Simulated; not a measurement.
# The cost of calculations on YbSe2

The system is a crystal of composition YbSe2. A run at the r²SCAN level (3 atoms, 10×10×6 k mesh) took 1.7 min, on 2 threads of an Arm Neoverse V1. Every run below took under five minutes.

Cell: 3 atoms, space group P-3m1, edges of 4.192, 4.192 and 5.690 Å, angles of 90°, 90° and 120°, 28.87 Å³ per atom. Single points with forces and stress, computed with an electronic-structure code. Settings: a 10×10×6 k mesh. Each run used 2 threads of an Arm Neoverse V1.

| Method | Basis | Gap (eV) | Pressure (GPa) | Largest force (eV/Å) | Net moment (μB) | Wall time | Notes |
| --- | --- | --- | --- | --- | --- | --- | --- |
| PBE | PAW, 420 eV | none | 0.0 | 0.001 | – | 7.6 s | no spin polarisation |
| r²SCAN | PAW, 500 eV | none | −1.0 | 0.143 | 0.47 | 1.7 min | spin-polarised; also populations and fields on a grid |

No cost ratio is given, since the runs differ in settings.

The r²SCAN run was launched with `dft run input.yaml --threads 2 --pin off --max-ram 2662MiB --backend cpu --events-out ev --progress --plain --runs-dir out`.

Times are wall-clock times, each measured once on a host shared with other jobs, which makes it rough. The program was a development build of December 2026, and later builds may differ in speed. With spin, its times can include a search for a lower state. Results belong to these settings; their convergence is not shown here.
